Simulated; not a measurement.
# What PBE and CCSD(T) cost for CH5FS

CH5FS (SMILES CS.F) has 8 atoms, and is taken here as neutral and with spin multiplicity 1. A run at the CCSD(T)/def2-TZVPPD level (213 basis functions) took 32 s, on 4 threads of an Arm Neoverse V2. Every run below took under a minute.

Neighbour distances: C–S 1.81 Å, S–H 1.34 Å, F–H 0.94 Å, C–H 1.09 Å. No bond of normal length joins HF and CH4S, which come within 2.14 Å. Single points, run with an electronic-structure code. Each run used 4 threads of an Arm Neoverse V2.

| Method | Basis | Energy (hartree) | Correlation energy (hartree) | HOMO–LUMO gap (eV) | Wall time | Notes |
| --- | --- | --- | --- | --- | --- | --- |
| PBE-D4 | def2-TZVPPD (213 functions) | −538.90968 | – | – | 1.1 s |  |
| revPBE-D4 | def2-TZVPPD (213 functions) | −539.12911 | – | – | 1.1 s |  |
| B97M-V | def2-TZVPPD (213 functions) | −539.09091 | – | – | 4.1 s |  |
| r²SCAN-D4 | def2-TZVPPD (213 functions) | −539.13566 | – | – | 2.1 s |  |
| HF | STO-3G (24 functions) | −531.47207 | – | – | 0.05 s |  |
| B3LYP-D4 | def2-TZVPPD (213 functions) | −539.26498 | – | – | 1.6 s |  |
| PBE0-D4 | def2-TZVPPD (213 functions) | −538.94941 | – | 7.39 | 1.4 s |  |
| ωB97M-V | def2-TZVPPD (213 functions) | −539.14952 | – | – | 4.1 s |  |
| B2PLYP | def2-TZVPPD (213 functions) | −539.01209 | – | – | 2.4 s | 7 frozen orbitals |
| MP2 | def2-QZVPPD (373 functions) | −538.53541 | −0.69434 | – | 7.5 s | 7 frozen orbitals |
| CCSD(T) | def2-TZVPPD (213 functions) | −538.52691 | −0.70263 | – | 32 s | 7 frozen orbitals |

On like hardware and at like settings, ωB97M-V/def2-TZVPPD took about 3.7 times as long as PBE-D4/def2-TZVPPD, B2PLYP/def2-TZVPPD about 2.1 times and CCSD(T)/def2-TZVPPD about 29 times. No ratio to PBE-D4/def2-TZVPPD is drawn for MP2/def2-QZVPPD, since the runs differ in settings.

The CCSD(T)/def2-TZVPPD run was launched with `dft run in.yaml --threads 4 --pin off --events-out ev --progress --plain --max-ram 9574MiB`.

Each time is the wall time of a single run on a host shared with other jobs, which makes it rough. The times of the program are those of a development build of December 2026. Unless noted, its times include a search for a lower state from other starts. Results belong to these settings; their convergence is not shown here.
